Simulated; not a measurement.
# Ag: results and run times by method

The system is a crystal of composition Ag. A relaxation of cell and atoms at the r²SCAN level (3 atoms, 18×18×18 k mesh) needed 9.1 min, on 1 thread of an Arm Neoverse V2. Every run below took under ten minutes.

Starting cell: 3 atoms, space group R-3m, edges of 7.403 Å, angles of 23°, 18.05 Å³ per atom. Relaxations of cell and atoms, run with an electronic-structure code. Settings: an 18×18×18 k mesh; no spin polarisation.
- PBE (plane waves to 420 eV with PAW): 2.5 min on 1 thread of an Intel Xeon Platinum 8488C (Sapphire Rapids); relaxed volume 17.87 Å³/atom, no gap
- r²SCAN (plane waves to 500 eV with PAW; also fields on a grid): 9.1 min on 1 thread of an Arm Neoverse V2; relaxed volume 17.31 Å³/atom, no gap

No cost ratio is given, since the runs differ in hardware and settings.

The r²SCAN run was launched with `dft run input.yaml --threads 1 --pin off --max-ram 2560MiB --backend cpu --events-out ev --progress --plain --runs-dir out`.

Times are wall-clock times, each measured once on a shared host, where other jobs can slow it. The times of the program are those of a development build of December 2026. The results hold for the settings shown, and need not be converged.
